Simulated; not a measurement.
# Timings for Al48O73: r²SCAN and HSE06

The system is a supercell of composition Al48O73 with a charge of −2 per cell. A run at the HSE06 level (121 atoms, 1×1×1 shifted k mesh) took 23 s, on one NVIDIA GB200 GPU and 8 threads of an Arm Neoverse V2. Every run below took under a minute.

Cell: 121 atoms, edges of 9.548, 9.548 and 13.014 Å, angles of 90°, 90° and 120°, 8.49 Å³ per atom. Single points with forces, populations and analysis of states, computed with an electronic-structure code. Settings: a 1×1×1 shifted k mesh; no spin polarisation; symmetry off. Each run used one NVIDIA GB200 GPU and 8 threads of an Arm Neoverse V2.

| Method | Basis | Gap (eV) | Largest force (eV/Å) | Wall time |
| --- | --- | --- | --- | --- |
| r²SCAN | PAW, 500 eV | 6.67 | 0.126 | 4.0 s |
| HSE06 | PAW, 420 eV | 7.72 | 0.153 | 23 s |

No cost ratio is given, since the runs differ in settings.

The HSE06 run was launched with `dft run in.yaml --threads 8 --pin off --max-ram 118750MiB --runs-dir r --events-out ev --progress --plain --backend cuda --devices 0, --max-vram 170GiB`.

Times are wall-clock times, each measured once on a host shared with other jobs, which makes it rough. Other jobs may have used the GPU too. The times of the program are those of a development build of December 2026. Gaps lie between the cell's highest filled and lowest empty level on the k mesh. The 1×1×1 mesh is coarse, and a denser one would cost more. Results belong to these settings; their convergence is not shown here.
